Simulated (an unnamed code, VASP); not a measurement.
# K2GeAs2: results and run times by method

The system is a crystal of composition K2GeAs2.

Cell: 10 atoms, space group Ibam, edges of 8.242 Å, angles of 129.6°, 71.4° and 133°, 30.88 Å³ per atom. Single points with forces, stress and bands on a path, run with the unnamed code. Settings: a 6×6×6 k mesh; no spin polarisation. Hardware for each run: 2 threads of an Arm Neoverse V1.

| Method | Basis | Gap (eV) | Pressure (GPa) | Largest force (eV/Å) | Wall time |
| --- | --- | --- | --- | --- | --- |
| PBE | PAW, 420 eV | 0.87 | 1.2 | 0.298 | 43 s |
| r²SCAN | PAW, 500 eV | 1.14 | 0.0 | 0.005 | 90 s |

No ratio is drawn from the two times, since the runs differ in settings.

Another cell: 10 atoms, space group Ibam, edges of 6.530, 8.177 and 8.177 Å, angles of 71.7°, 113.5° and 66.5°, 30.33 Å³ per atom. Single point with forces and stress, computed with VASP 6.6.1. Settings: plane waves to 410 eV with PAW (As, Ge_d, K_sv); a 2×2×2 k mesh; no spin polarisation; PBE0 (PRECFOCK = Fast). Result: gap 2.47 eV, pressure 0.5 GPa, largest force 0.080 eV/Å.

PBE0 includes a first step with PBE.

Each step of the PBE0 run was launched with `mpirun -np 1 vasp_std > vasp.out`.

Times are wall-clock times, each measured once on a shared host, where other jobs can slow it. The times of the unnamed code are those of a development build of December 2026. Gaps are read on the k mesh, which can miss the band edges. The results hold for the settings shown, and need not be converged.
